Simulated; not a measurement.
# The cost of calculations on CH4FGe

CH4FGe has 7 atoms, and is taken here with a charge of +1 and with spin multiplicity 1. A run at the CCSD(T)/def2-TZVPP level (166 basis functions) finished in 43 s, on 2 threads of an Intel Xeon Platinum 8488C (Sapphire Rapids). Every run below took under a minute.

Neighbour distances include: Ge–F 2.09 Å, Ge–C 1.91 Å, C–F 1.46 Å, Ge–H 1.52 Å. Single points, run with an electronic-structure code. Settings: def2-TZVPP (166 functions). Each run used 2 threads of an Intel Xeon Platinum 8488C (Sapphire Rapids).
- PBE-D4: 2.3 s; energy −2216.60789 hartree
- r²SCAN-D4: 3.3 s; energy −2216.99398 hartree
- B3LYP-D4: 3.0 s; energy −2217.12507 hartree
- PBE0-D4: 2.6 s; energy −2216.66427 hartree, HOMO–LUMO gap 7.00 eV
- ωB97M-V: 4.5 s; energy −2216.90278 hartree
- CCSD(T) (11 frozen orbitals): 43 s; energy −2215.43461 hartree, correlation energy −0.69748 hartree

At the same numerical settings on the same kind of machine, r²SCAN-D4 took about 1.5 times as long as PBE-D4, ωB97M-V about 2.0 times and CCSD(T) about 19 times.

The CCSD(T) run was launched with `dft run in.yaml --threads 2 --pin off --events-out ev --progress --plain --max-ram 4352MiB`.

Each time is the wall time of a single run on a host shared with other jobs, which makes it rough. The times of the program are those of a development build of December 2026. Unless noted, its times include a search for a lower state from other starts. Results belong to these settings; their convergence is not shown here.
